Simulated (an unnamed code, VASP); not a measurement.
Mg24NF47 at 2 levels of theory: results, times and hardware

The system is a supercell of composition Mg24NF47. A run at the HSE06 level (72 atoms, 1×1×1 shifted k mesh) needed 24 s in the unnamed code, on one NVIDIA GB200 GPU and 8 threads of an Arm Neoverse V2.

Cell: 72 atoms, edges of 9.277, 9.277 and 9.187 Å, angles of 90°, 10.98 Å³ per atom. Single point with forces, populations and analysis of states, computed with the unnamed code. Settings: plane waves to 420 eV with PAW; a 1×1×1 shifted k mesh; spin-polarised; symmetry off. HSE06 took 24 s on one NVIDIA GB200 GPU and 8 threads of an Arm Neoverse V2. Result: gap 3.68 eV, largest force 0.061 eV/Å, net moment 2.00 μB.

Cell: 72 atoms, edges of 9.277, 9.277 and 9.187 Å, angles of 90°, 10.98 Å³ per atom. Its atoms' positions may differ from those above. Single point with forces and stress, run with VASP 6.6.1. Settings: plane waves to 520 eV with PAW (F, Mg, N); a 1×1×1 shifted k mesh; no spin polarisation; symmetry off; PBEsol. Result: gap 0.14 eV, pressure −0.2 GPa, largest force 0.081 eV/Å.

The HSE06 run was launched with:
    dft run in.yaml --threads 8 --pin off --max-ram 118750MiB --runs-dir r --events-out ev --progress --plain --backend cuda --devices 0, --max-vram 170GiB

Times are wall-clock times, each measured once on a host shared with other jobs, which makes it rough. Other jobs may have used the GPU too. The times of the unnamed code are those of a development build of December 2026. With spin, its times can include a search for a lower state. Gaps lie between the cell's highest filled and lowest empty level on the k mesh. Results belong to these settings; their convergence is not shown here.
